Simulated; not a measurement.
# Timings for Si2NH7SO: HSE06, B3LYP and more

Si2NH7SO has 12 atoms, and is taken here with a charge of −1 and with spin multiplicity 2. A run at the B3LYP-D4/cc-pVTZ-DK level (260 basis functions) took 21 s, on 4 threads of an Arm Neoverse V2. Every run below took under a minute.

Neighbour distances include: Si–S 2.13 to 2.14 Å, Si–O 1.64 Å, Si–N 1.70 Å, Si–H 1.48 to 1.49 Å. Single points, computed with an electronic-structure code. Settings: unrestricted. Each run used 4 threads of an Arm Neoverse V2.
- B3LYP-D4 (cc-pVTZ-DK, 260 functions; also forces): 21 s; energy −1113.99996 hartree
- HSE06 (def2-mTZVPP, 164 functions): 10 s; energy −1110.94214 hartree
- LC-ωPBE (cc-pVDZ, 117 functions; density fitting; also forces): 4.9 s; energy −1111.00925 hartree

No ratio to B3LYP-D4/cc-pVTZ-DK is drawn for HSE06/def2-mTZVPP or LC-ωPBE/cc-pVDZ, since the runs differ in settings.

The B3LYP-D4/cc-pVTZ-DK run was launched with `dft run in.yaml --threads 4 --pin off --events-out ev --progress --plain --max-ram 10444MiB`.

Each time is the wall time of a single run on a host shared with other jobs, which makes it rough. The program was a development build of December 2026, and later builds may differ in speed. Unless noted, its times include a search for a lower state from other starts. Results belong to these settings; their convergence is not shown here.
